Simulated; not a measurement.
# C2H5MgSi at 2 levels of theory: results, times and hardware

C2H5MgSi has 9 atoms, and is taken here with a charge of +1 and with spin multiplicity 1. A run at the r²SCAN-D4/def2-SVP level (89 basis functions) finished in 1.5 s, on 2 threads of an Arm Neoverse V2. Every run below took under ten seconds.

Neighbour distances include: Si–C 1.82 Å, Mg–C 2.20 to 2.70 Å, C–C 1.34 Å, Si–H 1.46 Å. Single points, run with an electronic-structure code. Hardware for each run: 2 threads of an Arm Neoverse V2.

| Method | Basis | Energy (hartree) | Wall time | Notes |
| --- | --- | --- | --- | --- |
| r²SCAN-D4 | def2-SVP (89 functions) | −568.10712 | 1.5 s | no search from other starts |
| HF | STO-3G (33 functions) | −560.17772 | 0.10 s |  |

No cost ratio is given, since the runs differ in settings.

The r²SCAN-D4/def2-SVP run was launched with `dft run input.yaml --threads 2 --pin off --max-ram 4350MiB --events-out events.jsonl --progress --plain --runs-dir runs`.

Each time is the wall time of a single run on a host shared with other jobs, which makes it rough. The program was a development build of December 2026, and later builds may differ in speed. Unless noted, its times include a search for a lower state from other starts. Results belong to these settings; their convergence is not shown here.
